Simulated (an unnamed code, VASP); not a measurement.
# Timings for Ba5F10: LDA and r²SCAN

The system is a slab of composition Ba5F10. A relaxation of the atoms at the r²SCAN level (15 atoms, 6×4×1 k mesh) needed 4.7 min in the unnamed code, on 4 threads of an Intel Xeon at 2.5 GHz (Skylake/Cascade Lake).

Starting cell: 15 atoms, edges of 4.381, 6.195 and 22.762 Å, angles of 90°. Relaxation of the atoms, run with the unnamed code. Settings: plane waves to 500 eV with PAW (an earlier set); a 6×4×1 k mesh; no spin polarisation. r²SCAN took 4.7 min on 4 threads of an Intel Xeon at 2.5 GHz (Skylake/Cascade Lake). Result: gap 6.31 eV.

Another structure of this composition, at the start: 15 atoms, edges of 4.303, 4.303 and 29.812 Å, angles of 90°, 90° and 120°. Relaxation of the atoms, computed with VASP 6.6.1. Settings: plane waves to 520 eV with PAW (Ba_sv, F); a 7×7×1 k mesh; no spin polarisation; LDA. Result: gap 6.29 eV.

The r²SCAN run was launched with `dft run input.yaml --threads 4 --pin off --max-ram 12288MiB --backend cpu --events-out ev --progress --plain --runs-dir out`.

Each time is the wall time of a single run on a shared host, where other jobs can slow it. The times of the unnamed code are those of a development build of December 2026. Gaps lie between the cell's highest filled and lowest empty level on the k mesh. Results belong to these settings; their convergence is not shown here.
